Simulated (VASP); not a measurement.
# What PBE and r²SCAN cost for RbAcTe2

The system is a crystal of composition RbAcTe2. A run at the r²SCAN level (4 atoms, 6×6×6 k mesh) took 66 min in VASP, with 1 MPI rank on an Intel Xeon.

Cell: 4 atoms, space group R-3m, edges of 9.046 Å, angles of 31.3°, 44.40 Å³ per atom. Single points with forces and stress, run with VASP 6.6.1. Settings: a 6×6×6 k mesh; no spin polarisation. Each one ran with 1 MPI rank on an Intel Xeon.

| Method | Basis | Gap (eV) | Pressure (GPa) | Largest force (eV/Å) | Wall time |
| --- | --- | --- | --- | --- | --- |
| PBE | PAW (Ac, Rb_sv, Te), 500 eV | 1.91 | 0.0 | 0.008 | 8.2 min |
| r²SCAN | PAW (Ac, Rb_sv, Te), 800 eV | 2.29 | −0.1 | 0.031 | 66 min |

No ratio is drawn from the two times, since the runs differ in settings. The time of r²SCAN includes a first step with PBE, which took 18 min.

Each step of the r²SCAN run was launched with `mpirun -np 1 vasp_std > vasp.out`.

Times are wall-clock times, each measured once on a shared host, where other jobs can slow it. Gaps are read on the k mesh, which can miss the band edges. Results belong to these settings; their convergence is not shown here.
